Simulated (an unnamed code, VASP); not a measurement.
How long does r²SCAN take for LiAlB14?

The system is a periodic cell of composition LiAlB14. A run at the r²SCAN level (32 atoms, 7×7×7 k mesh) finished in 4.0 min in the unnamed code, on 1 thread of an Arm Neoverse V1.

Cell: 32 atoms, space group Imma, edges of 7.183 Å, angles of 132°, 88.2° and 111.2°, 7.64 Å³ per atom. Single points with forces, stress, populations and field gradients, computed with the unnamed code. Settings: a 7×7×7 k mesh; no spin polarisation. Each run used 1 thread of an Arm Neoverse V1.

Method  Basis        Gap (eV)  Pressure (GPa)  Largest force (eV/Å)  Wall time  Notes
PBE     PAW, 420 eV  1.30      1.3             0.073                 2.5 min    also fields on a grid
r²SCAN  PAW, 500 eV  1.48      0.1             0.025                 4.0 min

No cost ratio is given, since the runs differ in settings.

The cell is the same as above. Single point with forces, stress and field gradients, run with VASP 6.6.1. Settings: plane waves to 520 eV with PAW (Al, B, Li_sv); a 7×7×7 k mesh; no spin polarisation. r²SCAN result: gap 1.48 eV, largest force 0.018 eV/Å.

The r²SCAN (unnamed code) run was launched with:
    dft run input.yaml --threads 1 --pin off --max-ram 2560MiB --backend cpu --events-out ev --progress --plain --runs-dir out

Each time is the wall time of a single run on a host shared with other jobs, which makes it rough. The times of the unnamed code are those of a development build of December 2026. Gaps are read on the k mesh, which can miss the band edges. Results belong to these settings; their convergence is not shown here.
